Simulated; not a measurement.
# Timings for AgTlTe: r²SCAN, HSE06 and more

The system is a crystal of composition AgTlTe. A run at the HSE06 level (12 atoms, 2×4×4 k mesh) finished in 12 min, on 4 threads of an Intel Xeon Platinum 8375C (Ice Lake).

Cell: 12 atoms, space group Pnma, edges of 8.795, 4.909 and 7.928 Å, angles of 90°, 28.52 Å³ per atom. Single points with forces, stress, DOS, Bader charges, populations and fields on a grid, computed with an electronic-structure code. Settings: no spin polarisation. Each one ran with 4 threads of an Intel Xeon Platinum 8375C (Ice Lake).
- r²SCAN (plane waves to 500 eV with PAW (an earlier set); 4×6×4 mesh; also bands on a path): 2.0 min; gap 0.90 eV, pressure 0.0 GPa, largest force 0.008 eV/Å
- HSE06 (plane waves to 420 eV with PAW (an earlier set); 2×4×4 mesh; also bands on a path): 12 min; gap 1.19 eV, pressure 0.3 GPa, largest force 0.042 eV/Å
- PBE0 (plane waves to 420 eV with PAW (an earlier set); 2×4×4 mesh): 5.1 min; gap 1.77 eV, pressure 0.3 GPa, largest force 0.043 eV/Å

No ratio to r²SCAN is drawn for HSE06 or PBE0, since the runs differ in settings.

Starting cell: 12 atoms, space group Pnma, edges of 8.775, 4.867 and 7.763 Å, angles of 90°, 27.63 Å³ per atom. Relaxation of cell and atoms, run with an electronic-structure code. Settings: plane waves to 500 eV with PAW (an earlier set); a 4×6×4 k mesh; no spin polarisation. r²SCAN took 4.2 min on 4 threads of an Intel Xeon Platinum 8375C (Ice Lake). Result: relaxed volume 28.52 Å³/atom, gap 0.90 eV.

The HSE06 run was launched with `dft run input.yaml --threads 4 --pin off --max-ram 10240MiB --backend cpu --events-out ev --progress --plain --runs-dir out`.

Each time is the wall time of a single run on a host shared with other jobs, which makes it rough. The times of the program are those of a development build of December 2026. Gaps are read on the k mesh, which can miss the band edges. The results hold for the settings shown, and need not be converged.
